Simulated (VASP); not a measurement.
# Timings for Li27ClF26: PBE and r²SCAN

The system is a supercell of composition Li27ClF26. A run at the r²SCAN level (54 atoms, 3×3×3 k mesh) took 6.2 min in VASP, on one NVIDIA H100 GPU and 4 MPI ranks on an AMD EPYC 7R13 (Zen 3). Every run below took under ten minutes.

Cell: 54 atoms, edges of 8.545 Å, angles of 60°, 8.17 Å³ per atom. Single points with forces and stress, run with VASP 6.6.1. Settings: a 3×3×3 k mesh; no spin polarisation.
- PBE (plane waves to 520 eV with PAW (Cl, F, Li_sv); also fields on a grid): 8.0 min with 1 MPI rank on an Intel Xeon Platinum 8488C (Sapphire Rapids); gap 8.17 eV, largest force 0.020 eV/Å
- r²SCAN (plane waves to 720 eV with PAW (Cl, F, Li_sv); also field gradients): 6.2 min on one NVIDIA H100 GPU and 4 MPI ranks on an AMD EPYC 7R13 (Zen 3); gap 9.24 eV, pressure 0.2 GPa, largest force 0.042 eV/Å

No cost ratio is given, since the runs differ in hardware and settings. The time of r²SCAN includes a first step with PBE, which took 1.8 min. A busy host probably lengthened the run of r²SCAN.

Each step of the r²SCAN run was launched with `mpirun -np 4 vasp_std > vasp.out`.

Times are wall-clock times, each measured once on a host shared with other jobs, which makes it rough. Other jobs may have used the GPU too. Gaps lie between the cell's highest filled and lowest empty level on the k mesh. The results hold for the settings shown, and need not be converged.
